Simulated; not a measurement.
# What r²SCAN and PBE0 cost for GeSi3H9F

GeSi3H9F (SMILES F[SiH2][SiH]([SiH3])[GeH3]) has 14 atoms, and is taken here as neutral and with spin multiplicity 3, which need not be its ground state. A run at the PBE0/def2-SVPD level (205 basis functions) finished in 68 s, on 2 threads of an Intel Xeon at 2.5 GHz (Skylake/Cascade Lake). Every run below took under five minutes.

Neighbour distances include: Ge–Si 2.41 Å, Si–Si 2.36 Å, Si–F 1.64 Å, Ge–H 1.54 Å. Single point, computed with an electronic-structure code. Settings: def2-SVPD (205 functions); unrestricted. PBE0 took 68 s on 2 threads of an Intel Xeon at 2.5 GHz (Skylake/Cascade Lake). Result: energy −3049.26683 hartree.

Another geometry was used too. Neighbour distances include: Ge–Si 2.36 Å, Si–Si 2.32 to 2.33 Å, Si–F 1.62 Å, Ge–H 1.50 Å. Single point, run with an electronic-structure code. Settings: def2-SVP (145 functions); unrestricted; no search from other starts. r²SCAN-D4 took 15 s on 2 threads of an Intel Xeon at 2.5 GHz (Skylake/Cascade Lake). Result: energy −3049.84091 hartree.

The PBE0/def2-SVPD run was launched with `dft run input.yaml --threads 2 --pin off --max-ram 5220MiB --events-out events.jsonl --progress --plain --runs-dir runs`.

Times are wall-clock times, each measured once on a shared host, where other jobs can slow it. The times of the program are those of a development build of December 2026. Unless noted, its times include a search for a lower state from other starts. The results hold for the settings shown, and need not be converged.
